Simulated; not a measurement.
Timings for C2H7OSb: HF and r²SCAN

C2H7OSb (SMILES [CH3][SbH]([CH3])=[O]) has 11 atoms, and is taken here as neutral and with spin multiplicity 1. A run at the r²SCAN-D4/def2-SVP level (103 basis functions) needed 1.9 s, on 2 threads of an Arm Neoverse V1. Every run below took under ten seconds.

Neighbour distances: Sb–O 1.75 Å, C–Sb 2.13 Å, Sb–H 1.67 Å, C–H 1.08 Å. Single points, run with an electronic-structure code. Each one ran with 2 threads of an Arm Neoverse V1.

Method     Basis                     Energy (hartree)  Wall time  Notes
r²SCAN-D4  def2-SVP (103 functions)  −395.69263        1.9 s      no search from other starts; core potential
HF         STO-3G (49 functions)     −6403.94594       0.38 s

No cost ratio is given, since the runs differ in settings.

The r²SCAN-D4/def2-SVP run was launched with:
    dft run input.yaml --threads 2 --pin off --max-ram 4350MiB --events-out events.jsonl --progress --plain --runs-dir runs

Times are wall-clock times, each measured once on a host shared with other jobs, which makes it rough. The times of the program are those of a development build of December 2026. Unless noted, its times include a search for a lower state from other starts. The results hold for the settings shown, and need not be converged.
